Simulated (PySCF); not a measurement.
# The cost of calculations on C6H6F3P

C6H6F3P (SMILES FC(F)(F)C1C=CPC=C1) has 16 atoms, and is taken here as neutral and with spin multiplicity 1. An NMR calculation at the PBE0/pcSseg-1 level (207 basis functions) took 40 s in PySCF, on 1 thread of an Arm Neoverse V2.

Neighbour distances include: C–P 1.82 Å, C–F 1.33 to 1.34 Å, C–C 1.34 to 1.52 Å, P–H 1.43 Å. NMR calculations, computed with PySCF 2.14.0 (with in-house routines). Settings: pcSseg-1 (207 functions); density fitting. Each one ran with 1 thread of an Arm Neoverse V2.
- PBE0 (continuum solvent, methanol): 40 s; mean C shielding 66.5 ppm, mean H shielding 25.45 ppm, HOMO–LUMO gap 6.16 eV
- ωB97X-D: 51 s; mean C shielding 66.2 ppm, mean H shielding 25.84 ppm, HOMO–LUMO gap 9.70 eV

No cost ratio is given, since the runs differ in settings.

Each time is the wall time of a single run on a host shared with other jobs, which makes it rough. The results hold for the settings shown, and need not be converged.
